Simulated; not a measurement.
# What HF and r²SCAN cost for C5H11FSi

C5H11FSi (SMILES CCCC=C[SiH2]F) has 18 atoms, and is taken here as neutral and with spin multiplicity 1. A run at the r²SCAN-D4/def2-SVP level (157 basis functions) needed 2.5 s, on 4 threads of an Arm Neoverse V1. Every run below took under ten seconds.

Neighbour distances include: Si–F 1.61 Å, Si–C 1.87 Å, C–C 1.33 to 1.53 Å, Si–H 1.46 Å. Single points, run with an electronic-structure code. Hardware for each run: 4 threads of an Arm Neoverse V1.
- r²SCAN-D4 (def2-SVP, 157 functions; no search from other starts): 2.5 s; energy −586.01939 hartree
- HF (STO-3G, 50 functions): 0.22 s; energy −577.08027 hartree

No cost ratio is given, since the runs differ in settings.

The r²SCAN-D4/def2-SVP run was launched with `dft run input.yaml --threads 4 --pin off --max-ram 7830MiB --events-out events.jsonl --progress --plain --runs-dir runs`.

Times are wall-clock times, each measured once on a shared host, where other jobs can slow it. The times of the program are those of a development build of December 2026. Unless noted, its times include a search for a lower state from other starts. Results belong to these settings; their convergence is not shown here.
